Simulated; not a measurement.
# The cost of calculations on CHPSnTe

CHPSnTe (SMILES C#[P]=[Sn]=[Te]) has 5 atoms, and is taken here as neutral and with spin multiplicity 1. A run at the r²SCAN-D4/def2-SVP level (89 basis functions) finished in 2.6 s, on 1 thread of an Arm Neoverse V2. Every run below took under ten seconds.

Neighbour distances: Sn–Te 2.56 Å, Sn–P 2.83 Å, C–P 1.56 Å, C–H 1.06 Å. Single points, run with an electronic-structure code. Each run used 1 thread of an Arm Neoverse V2.
- r²SCAN-D4 (def2-SVP, 89 functions; no search from other starts; core potential): 2.6 s; energy −862.35869 hartree
- HF (STO-3G, 69 functions): 2.0 s; energy −12885.24012 hartree

No ratio is drawn from the two times, since the runs differ in settings.

The r²SCAN-D4/def2-SVP run was launched with `dft run input.yaml --threads 1 --pin off --max-ram 2610MiB --events-out events.jsonl --progress --plain --runs-dir runs`.

Times are wall-clock times, each measured once on a host shared with other jobs, which makes it rough. The program was a development build of December 2026, and later builds may differ in speed. Unless noted, its times include a search for a lower state from other starts. The results hold for the settings shown, and need not be converged.
